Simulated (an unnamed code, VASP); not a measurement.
What r²SCAN cost for CoIn

The system is a crystal of composition CoIn. A relaxation of cell and atoms at the r²SCAN level (2 atoms, 14×14×14 k mesh) took 67 s in the unnamed code, on 1 thread of an Intel Xeon 6975P-C (Granite Rapids).

Starting cell: 2 atoms, space group Pm-3m, edges of 3.081 Å, angles of 90°, 14.62 Å³ per atom. Relaxation of cell and atoms, run with the unnamed code. Further output: populations and fields on a grid. Settings: plane waves to 500 eV with PAW; a 14×14×14 k mesh; spin-polarised. r²SCAN took 67 s on 1 thread of an Intel Xeon 6975P-C (Granite Rapids). Result: relaxed volume 15.04 Å³/atom, no gap, net moment 0.82 μB.

Another cell: 2 atoms, space group Pm-3m, edges of 3.126 Å, angles of 90°, 15.28 Å³ per atom. Single point with populations and fields on a grid, run with VASP 6.6.1. Settings: plane waves to 520 eV with PAW (Co, In_d); a 6×6×6 k mesh; spin-polarised; PBE. Result: no gap, pressure −0.1 GPa, net moment 0.36 μB.

The r²SCAN run was launched with:
    dft run input.yaml --threads 1 --pin off --max-ram 2560MiB --backend cpu --events-out ev --progress --plain --runs-dir out

Times are wall-clock times, each measured once on a host shared with other jobs, which makes it rough. The times of the unnamed code are those of a development build of December 2026. With spin, its times can include a search for a lower state. Some runs may not have reached the lowest state. The results hold for the settings shown, and need not be converged.
